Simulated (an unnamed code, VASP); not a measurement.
# Ba3P2S8 at 2 levels of theory: results, times and hardware

The system is a crystal of composition Ba3P2S8. A run at the r²SCAN level (13 atoms, 5×5×3 k mesh) took 10 min in VASP, with 1 MPI rank on an Intel Xeon Platinum 8488C (Sapphire Rapids).

Cell: 13 atoms, space group P-3m1, edges of 6.700, 6.700 and 8.752 Å, angles of 90°, 90° and 120°, 26.17 Å³ per atom. Single points with forces, stress and field gradients, run with VASP 6.6.1. Settings: a 5×5×3 k mesh; no spin polarisation.

| Method | Basis | Gap (eV) | Pressure (GPa) | Largest force (eV/Å) | Wall time | Hardware |
| --- | --- | --- | --- | --- | --- | --- |
| PBE | PAW (Ba_sv, P, S), 400 eV | 2.14 | 1.1 | 0.293 | 4.0 min | 1 MPI rank, AMD EPYC 7R13 (Zen 3) |
| r²SCAN | PAW (Ba_sv, P, S), 440 eV | 2.51 | 0.0 | 0.014 | 10 min | 1 MPI rank, Intel Xeon Platinum 8488C (Sapphire Rapids) |

No ratio is drawn from the two times, since the runs differ in hardware and settings. The time of r²SCAN includes a first step with PBE, which took 3.0 min.

Starting cell: 13 atoms, space group P-3m1, edges of 6.728, 6.728 and 8.748 Å, angles of 90°, 90° and 120°, 26.38 Å³ per atom. Relaxation of cell and atoms, computed with the unnamed code. Settings: plane waves to 500 eV with PAW; a 6×6×4 k mesh; no spin polarisation; r²SCAN. Result: relaxed volume 25.94 Å³/atom, gap 2.38 eV.

Each step of the r²SCAN (VASP) run was launched with `mpirun -np 1 vasp_std > vasp.out`.

Each time is the wall time of a single run on a shared host, where other jobs can slow it. The unnamed code was a development build of December 2026. Gaps are read on the k mesh, which can miss the band edges. Results belong to these settings; their convergence is not shown here.
